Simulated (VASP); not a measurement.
# NbTe2 at 3 levels of theory: results, times and hardware

The system is a crystal of composition NbTe2. A run at the r²SCAN level (3 atoms, 9×9×7 k mesh) took 9.1 min in VASP, with 1 MPI rank on an AMD EPYC (Zen 5).

Starting cell: 3 atoms, space group P6/mmm, edges of 4.200, 4.200 and 4.620 Å, angles of 90°, 90° and 120°, 23.53 Å³ per atom. Relaxations of cell and atoms, run with VASP 6.6.1. Settings: no spin polarisation.

| Method | Basis | k mesh | Relaxed volume (Å³/atom) | Gap (eV) | Wall time | Hardware |
| --- | --- | --- | --- | --- | --- | --- |
| PBE | PAW (Nb_sv, Te), 500 eV | 7×7×6 | 24.41 | none | 6.3 min | 1 MPI rank, Intel Xeon |
| PBEsol | PAW (Nb_sv, Te), 600 eV | 6×6×5 | 23.33 | none | 14 min | 1 MPI rank, Intel Xeon Platinum 8259CL (Cascade Lake) |

No cost ratio is given, since the runs differ in hardware and settings.

Another cell: 3 atoms, space group P6/mmm, edges of 4.427, 4.427 and 4.739 Å, angles of 90°, 90° and 60°, 26.81 Å³ per atom. Single point with forces and stress, computed with VASP 6.6.1. Settings: plane waves to 550 eV with PAW (Nb_sv, Te); a 9×9×7 k mesh; no spin polarisation. r²SCAN took 9.1 min with 1 MPI rank on an AMD EPYC (Zen 5). Result: no gap, pressure 15.1 GPa.

The time of r²SCAN includes a first step with PBE, which took 1.8 min.

Each step of the r²SCAN run was launched with `mpirun -np 1 vasp_std > vasp.out`.

Each time is the wall time of a single run on a shared host, where other jobs can slow it. The results hold for the settings shown, and need not be converged.
